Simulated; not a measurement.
# What PBE0 and CCSD(T) cost for InAlSiNH4

InAlSiNH4 has 8 atoms, and is taken here with a charge of +1 and with spin multiplicity 1. A run at the CCSD(T)/def2-SVP level (96 basis functions) finished in 6.9 s, on 1 thread of an Intel Xeon 6975P-C (Granite Rapids). Every run below took under a minute.

Neighbour distances include: In–Si 3.00 Å, Al–Si 2.89 Å, Si–N 1.88 Å, Al–N 2.10 Å. Single points, run with an electronic-structure code. Settings: core potential. Each one ran with 1 thread of an Intel Xeon 6975P-C (Granite Rapids).

| Method | Basis | Energy (hartree) | Correlation energy (hartree) | HOMO–LUMO gap (eV) | Wall time | Notes |
| --- | --- | --- | --- | --- | --- | --- |
| PBE0 | def2-TZVPD (215 functions) | −778.76878 | – | 4.09 | 9.3 s | also forces |
| MP2 | def2-TZVPP (221 functions) | −777.37223 | −0.65415 | – | 12 s | 15 frozen orbitals |
| CCSD(T) | def2-SVP (96 functions) | −776.90607 | −0.44451 | – | 6.9 s | 15 frozen orbitals |

No ratio to PBE0/def2-TZVPD is drawn for MP2/def2-TZVPP or CCSD(T)/def2-SVP, since the runs differ in settings.

The CCSD(T)/def2-SVP run was launched with `dft run input.yaml --threads 1 --pin off --max-ram 2610MiB --events-out events.jsonl --progress --plain --runs-dir runs`.

Each time is the wall time of a single run on a host shared with other jobs, which makes it rough. The times of the program are those of a development build of December 2026. Unless noted, its times include a search for a lower state from other starts. Results belong to these settings; their convergence is not shown here.
